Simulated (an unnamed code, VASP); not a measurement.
KCaF3 at 2 levels of theory: results, times and hardware

The system is a crystal of composition KCaF3. A relaxation of cell and atoms at the r²SCAN+rVV10 level (10 atoms, 8×8×4 k mesh) needed 95 s in the unnamed code, on 4 threads of an Arm Neoverse V2.

Starting cell: 10 atoms, space group Cmcm, edges of 5.965, 5.965 and 8.240 Å, angles of 90°, 90° and 146.6°, 16.12 Å³ per atom. Relaxation of cell and atoms, computed with the unnamed code. Further output: fields on a grid. Settings: plane waves to 500 eV with PAW; an 8×8×4 k mesh; no spin polarisation. r²SCAN+rVV10 took 95 s on 4 threads of an Arm Neoverse V2. Result: relaxed volume 15.88 Å³/atom, gap 7.71 eV.

The cell is the same as at the start above. Single point with forces and stress, run with VASP 6.6.1. Settings: plane waves to 600 eV with PAW (Ca_sv, F, K_sv); a 6×6×4 k mesh; no spin polarisation; PBEsol. Result: gap 6.79 eV, pressure 0.2 GPa, largest force 0.040 eV/Å.

The r²SCAN+rVV10 run was launched with:
    dft run input.yaml --threads 4 --pin off --max-ram 4608MiB --backend cpu --events-out ev --progress --plain --runs-dir out

Times are wall-clock times, each measured once on a host shared with other jobs, which makes it rough. The unnamed code was a development build of December 2026, and later builds may differ in speed. Gaps are read on the k mesh, which can miss the band edges. The results hold for the settings shown, and need not be converged.
